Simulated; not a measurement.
# How long does r²SCAN take for SiO2?

The system is a crystal of composition SiO2. A relaxation of cell and atoms at the r²SCAN level (12 atoms, 7×7×7 k mesh) needed 1.8 min, on 4 threads of an Arm Neoverse V1.

Starting cell: 12 atoms, space group I4_122, edges of 6.939 Å, angles of 131.7°, 131.7° and 70.7°, 15.20 Å³ per atom. Relaxations of cell and atoms, run with an electronic-structure code. Settings: a 7×7×7 k mesh; no spin polarisation. Each one ran with 4 threads of an Arm Neoverse V1.
- BLYP-D3(BJ) (plane waves to 420 eV with PAW): 76 s; relaxed volume 14.76 Å³/atom, gap 4.86 eV
- PBE-D3(BJ) (plane waves to 420 eV with PAW): 67 s; relaxed volume 14.87 Å³/atom, gap 4.85 eV
- r²SCAN (plane waves to 500 eV with PAW): 1.8 min; relaxed volume 14.75 Å³/atom, gap 5.58 eV

No ratio to PBE-D3(BJ) is drawn for r²SCAN, since the runs differ in settings.

The r²SCAN run was launched with `dft run input.yaml --threads 4 --pin off --max-ram 11264MiB --backend cpu --events-out ev --progress --plain --runs-dir out`.

Each time is the wall time of a single run on a shared host, where other jobs can slow it. The program was a development build of December 2026, and later builds may differ in speed. Gaps are read on the k mesh, which can miss the band edges. Results belong to these settings; their convergence is not shown here.
